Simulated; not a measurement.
What PBE and CCSD(T) cost for CH2ClSi

CH2ClSi has 5 atoms, and is taken here with a charge of −1 and with spin multiplicity 1. A run at the CCSD(T)/def2-TZVPPD level (170 basis functions) finished in 9.0 s, on 2 threads of an Intel Xeon 6975P-C (Granite Rapids).

Neighbour distances: Si–Cl 2.13 Å, Si–C 1.69 Å, Si–H 1.51 Å, C–H 1.10 Å. Single points, computed with an electronic-structure code. Settings: def2-TZVPPD (170 functions). Hardware for each run: 2 threads of an Intel Xeon 6975P-C (Granite Rapids).

Method     Energy (hartree)  Correlation energy (hartree)  HOMO–LUMO gap (eV)  Wall time  Notes
PBE-D4     −788.63178        –                             –                   0.80 s
r²SCAN-D4  −788.93318        –                             –                   1.5 s
B3LYP-D4   −789.05891        –                             –                   1.2 s
PBE0-D4    −788.69065        –                             4.28                1.1 s
ωB97M-V    −788.94841        –                             –                   2.9 s
CCSD(T)    −787.99189        −0.55519                      –                   9.0 s      11 frozen orbitals

On like hardware and at like settings, ωB97M-V took about 1.9 times as long as r²SCAN-D4, and CCSD(T) about 6.0 times.

The CCSD(T) run was launched with:
    dft run in.yaml --threads 2 --pin off --events-out ev --progress --plain --max-ram 4352MiB

Each time is the wall time of a single run on a host shared with other jobs, which makes it rough. The times of the program are those of a development build of December 2026. Unless noted, its times include a search for a lower state from other starts. Results belong to these settings; their convergence is not shown here.
